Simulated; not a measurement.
# C2H3BO: results and run times by method

C2H3BO has 7 atoms, and is taken here as neutral and with spin multiplicity 1. A run at the CCSD(T)/def2-TZVPP level (166 basis functions) took 29 s, on 2 threads of an Arm Neoverse V2.

Neighbour distances: C–O 1.15 to 1.46 Å, B–C 1.45 Å, C–H 1.08 Å, B–H 1.20 Å. Single points, computed with an electronic-structure code. Settings: def2-TZVPP (166 functions). Hardware for each run: 2 threads of an Arm Neoverse V2.

| Method | Energy (hartree) | Correlation energy (hartree) | HOMO–LUMO gap (eV) | Wall time | Notes |
| --- | --- | --- | --- | --- | --- |
| PBE-D4 | −177.77147 | – | – | 1.5 s |  |
| r²SCAN-D4 | −177.88621 | – | – | 3.0 s |  |
| B3LYP-D4 | −178.00679 | – | – | 1.9 s |  |
| PBE0-D4 | −177.77290 | – | 4.73 | 1.9 s |  |
| ωB97M-V | −177.92260 | – | – | 6.0 s |  |
| CCSD(T) | −177.61651 | −0.68264 | – | 29 s | 4 frozen orbitals |

On like hardware and at like settings, r²SCAN-D4 took about 2.1 times as long as PBE-D4, ωB97M-V about 4.1 times and CCSD(T) about 20 times.

The CCSD(T) run was launched with `dft run in.yaml --threads 2 --pin off --events-out ev --progress --plain --max-ram 4352MiB`.

Times are wall-clock times, each measured once on a host shared with other jobs, which makes it rough. The times of the program are those of a development build of December 2026. Unless noted, its times include a search for a lower state from other starts. The results hold for the settings shown, and need not be converged.
